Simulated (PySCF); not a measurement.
Timings for C7H11Cl: ωB97X-D and PBE0

C7H11Cl (SMILES ClC=C1CCCCC1) has 19 atoms, and is taken here as neutral and with spin multiplicity 1. A run at the PBE0/def2-SVPD level (255 basis functions) took 48 s in PySCF, on 1 thread of an AMD EPYC.

Neighbour distances: C–Cl 1.73 Å, C–C 1.34 to 1.53 Å, C–H 1.09 to 1.11 Å. NMR calculation with field gradients and fields on a grid, run with PySCF 2.14.0 (with in-house routines). Settings: pcSseg-1 (198 functions); density fitting; continuum solvent, chloroform. ωB97X-D took 1.7 min on 1 thread of an AMD EPYC. Result: mean C shielding 123.9 ppm, mean H shielding 29.29 ppm, HOMO–LUMO gap 10.62 eV.

The geometry is the same as above. Single point, computed with PySCF 2.14.0 (with in-house routines). Settings: def2-SVPD (255 functions); density fitting; continuum solvent, chloroform. PBE0 took 48 s on 1 thread of an AMD EPYC. Result: energy −732.76750 hartree, HOMO–LUMO gap 6.93 eV, dipole 2.80 D.

Each time is the wall time of a single run on a host shared with other jobs, which makes it rough. The results hold for the settings shown, and need not be converged.
